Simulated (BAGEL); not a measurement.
# C2H2NO2 at 3 levels of theory: results, times and hardware

C2H2NO2 has 7 atoms, and is taken here with a charge of +1 and with spin multiplicity 1. A run at the B3LYP/6-31G* level (74 basis functions) needed 6.6 s in BAGEL, on 1 thread of an Arm Neoverse V1. Every run below took under ten seconds.

Neighbour distances: C–O 1.17 to 1.24 Å, C–N 1.37 Å, C–C 1.38 Å, N–H 1.00 to 1.01 Å. Single points, computed with BAGEL 1.2.2. Settings: 6-31G* (74 functions); density fitting with qzvpp-jkfit. Each run used 1 thread of an Arm Neoverse V1.
- HF: 1.1 s; energy −280.70948 hartree, HOMO–LUMO gap 11.26 eV
- B3LYP: 6.6 s; energy −282.24693 hartree, HOMO–LUMO gap 4.01 eV
- PBE0: 6.0 s; energy −281.93929 hartree, HOMO–LUMO gap 4.46 eV

No ratio to HF is drawn for B3LYP or PBE0, because of a very short run.

The B3LYP run was launched with `BAGEL_NUM_THREADS=1 BAGEL input.json > input.out`.

Each time is the wall time of a single run on a shared host, where other jobs can slow it. Results belong to these settings; their convergence is not shown here.
